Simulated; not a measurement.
SiN2H4Te at 2 levels of theory: results, times and hardware

SiN2H4Te has 8 atoms, and is taken here as neutral and with spin multiplicity 1. A run at the r²SCAN-D4/def2-SVP level (92 basis functions) needed 6.3 s, on 1 thread of an AMD EPYC (Zen 3). Every run below took under ten seconds.

Neighbour distances include: Si–Te 2.81 Å, N–Te 2.08 Å, Si–N 1.76 Å, Si–H 1.46 Å. Single points, run with an electronic-structure code. Each run used 1 thread of an AMD EPYC (Zen 3).

Method     Basis                    Energy (hartree)  Wall time  Notes
r²SCAN-D4  def2-SVP (92 functions)  −669.23774        6.3 s      no search from other starts; core potential
HF         STO-3G (50 functions)    −6942.53117       1.9 s

No ratio is drawn from the two times, since the runs differ in settings.

The r²SCAN-D4/def2-SVP run was launched with:
    dft run input.yaml --threads 1 --pin off --max-ram 2610MiB --events-out events.jsonl --progress --plain --runs-dir runs

Times are wall-clock times, each measured once on a shared host, where other jobs can slow it. The program was a development build of December 2026, and later builds may differ in speed. Unless noted, its times include a search for a lower state from other starts. The results hold for the settings shown, and need not be converged.
